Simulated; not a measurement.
# Timings for C7H16O: LDA, CCSD(T) and more

C7H16O (SMILES CCCCCCCO) has 24 atoms, and is taken here as neutral and with spin multiplicity 1. A run at the CCSD(T)/def2-TZVPP level (472 basis functions) took 31 s, on one NVIDIA H100 GPU and 4 threads of an AMD EPYC 7R13 (Zen 3). Every run below took under a minute.

Neighbour distances: C–O 1.41 Å, C–C 1.52 to 1.53 Å, O–H 0.96 Å, C–H 1.09 to 1.10 Å. Single points, computed with an electronic-structure code.

| Method | Basis | Energy (hartree) | Correlation energy (hartree) | HOMO–LUMO gap (eV) | Dipole (D) | Wall time | Hardware | Notes |
| --- | --- | --- | --- | --- | --- | --- | --- | --- |
| LDA | def2-TZVPP (472 functions) | −348.56793 | – | 6.03 | – | 4.2 s | 1 × NVIDIA H100 + 4 threads, AMD EPYC 7R13 (Zen 3) |  |
| BLYP-D4 | def2-TZVPP (472 functions) | −351.58624 | – | 6.02 | – | 4.6 s | 1 × NVIDIA H100 + 4 threads, AMD EPYC 7R13 (Zen 3) |  |
| B97M-V | def2-TZVPP (472 functions) | −351.72523 | – | 6.77 | – | 11 s | 1 × NVIDIA H100 + 4 threads, AMD EPYC 7R13 (Zen 3) |  |
| r²SCAN-D4 | def2-TZVPP (472 functions) | −351.52849 | – | 7.11 | 1.73 | 8.0 s | 1 × NVIDIA H100 + 4 threads, AMD EPYC 7R13 (Zen 3) | also forces |
| HF | 6-31++G** (240 functions) | −349.28071 | – | – | 2.13 | 5.5 s | 4 threads, AMD EPYC 7R13 (Zen 3) | also forces |
| CAM-B3LYP-D4 | def2-TZVPP (472 functions) | −351.56575 | – | 10.79 | – | 6.5 s | 1 × NVIDIA H100 + 4 threads, AMD EPYC 7R13 (Zen 3) |  |
| HSE06-D4 | def2-TZVPP (472 functions) | −351.30805 | – | 7.77 | – | 7.0 s | 1 × NVIDIA H100 + 4 threads, AMD EPYC 7R13 (Zen 3) |  |
| PBE0-D4 | def2-TZVPP (472 functions) | −351.33052 | – | 8.55 | – | 9.0 s | 1 × NVIDIA H100 + 4 threads, AMD EPYC 7R13 (Zen 3) |  |
| PBE-QIDH | def2-TZVPP (472 functions) | −351.27321 | – | – | – | 9.0 s | 1 × NVIDIA H100 + 4 threads, AMD EPYC 7R13 (Zen 3) | 8 frozen orbitals |
| MP2 | def2-QZVPP (936 functions) | −350.97268 | −1.56797 | – | – | 13 s | 1 × NVIDIA H100 + 4 threads, AMD EPYC 7R13 (Zen 3) | 8 frozen orbitals |
| RPA@PBE | def2-TZVPP (472 functions) | −351.75444 | −2.44259 | – | – | 6.0 s | 1 × NVIDIA H100 + 4 threads, AMD EPYC 7R13 (Zen 3) | 8 frozen orbitals |
| CCSD(T) | def2-TZVPP (472 functions) | −350.99997 | −1.61188 | – | – | 31 s | 1 × NVIDIA H100 + 4 threads, AMD EPYC 7R13 (Zen 3) | 8 frozen orbitals |

No ratio to LDA/def2-TZVPP is drawn for the higher levels, because of different settings or a GPU on a shared host.

The CCSD(T)/def2-TZVPP run was launched with `dft run in.yaml --threads 4 --pin off --events-out ev --progress --plain --max-ram 66560MiB --backend cuda --devices 0, --max-vram 37GiB`.

Times are wall-clock times, each measured once on a host shared with other jobs, which makes it rough. Other jobs may have used the GPU too. The program was a development build of December 2026, and later builds may differ in speed. Unless noted, its times include a search for a lower state from other starts. The results hold for the settings shown, and need not be converged.
